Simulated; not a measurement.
# WGaO4 at 2 levels of theory: results, times and hardware

The system is a crystal of composition WGaO4. A run at the r²SCAN level (6 atoms, 12×12×12 k mesh) finished in 70 s, on 1 thread of an Intel Xeon Platinum 8375C (Ice Lake). Every run below took under five minutes.

Cell: 6 atoms, space group I-4m2, edges of 5.729 Å, angles of 140.9°, 140.9° and 56.4°, 12.34 Å³ per atom. Single points with forces and stress, run with an electronic-structure code. Settings: a 12×12×12 k mesh; no spin polarisation. Each run used 1 thread of an Intel Xeon Platinum 8375C (Ice Lake).
- PBE (plane waves to 420 eV with PAW; also bands on a path, DOS, Bader charges, populations and fields on a grid): 3.7 min; no gap, pressure 0.0 GPa, largest force 0.001 eV/Å
- r²SCAN (plane waves to 500 eV with PAW): 70 s; no gap, pressure −6.6 GPa, largest force 0.158 eV/Å

No ratio is drawn from the two times, since the runs differ in settings.

The r²SCAN run was launched with `dft run input.yaml --threads 1 --pin off --max-ram 2560MiB --backend cpu --events-out ev --progress --plain --runs-dir out`.

Each time is the wall time of a single run on a host shared with other jobs, which makes it rough. The times of the program are those of a development build of December 2026. The results hold for the settings shown, and need not be converged.
